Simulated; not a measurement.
The cost of calculations on C2H7AlBCl

C2H7AlBCl (SMILES B[CH2][Al]([CH3])[Cl]) has 12 atoms, and is taken here as neutral and with spin multiplicity 1. A run at the CCSD(T)/def2-SVP level (113 basis functions) finished in 7.2 s, on 2 threads of an Intel Xeon 6975P-C (Granite Rapids).

Neighbour distances include: Al–Cl 2.12 Å, Al–C 1.94 to 1.98 Å, B–C 1.52 Å, C–H 1.10 Å. Single points, run with an electronic-structure code. Each one ran with 2 threads of an Intel Xeon 6975P-C (Granite Rapids).

Method   Basis                       Energy (hartree)  Correlation energy (hartree)  Wall time  Notes
MP2      def2-TZVPP (275 functions)  −806.77606        −0.72105                      7.5 s      13 frozen orbitals
CCSD(T)  def2-SVP (113 functions)    −806.34507        −0.64566                      7.2 s      13 frozen orbitals

No ratio is drawn from the two times, since the runs differ in settings.

Another geometry was used too. Neighbour distances include: Al–Cl 2.03 Å, Al–C 1.99 to 2.02 Å, B–C 1.53 Å, C–H 1.09 to 1.10 Å. Single point, run with an electronic-structure code. Settings: def2-SVP (113 functions); no search from other starts. r²SCAN-D4 took 1.4 s on 2 threads of an Intel Xeon 6975P-C (Granite Rapids). Result: energy −807.55177 hartree, HOMO–LUMO gap 4.80 eV.

The CCSD(T)/def2-SVP run was launched with:
    dft run input.yaml --threads 2 --pin off --max-ram 5220MiB --events-out events.jsonl --progress --plain --runs-dir runs

Each time is the wall time of a single run on a shared host, where other jobs can slow it. The program was a development build of December 2026, and later builds may differ in speed. Unless noted, its times include a search for a lower state from other starts. The results hold for the settings shown, and need not be converged.
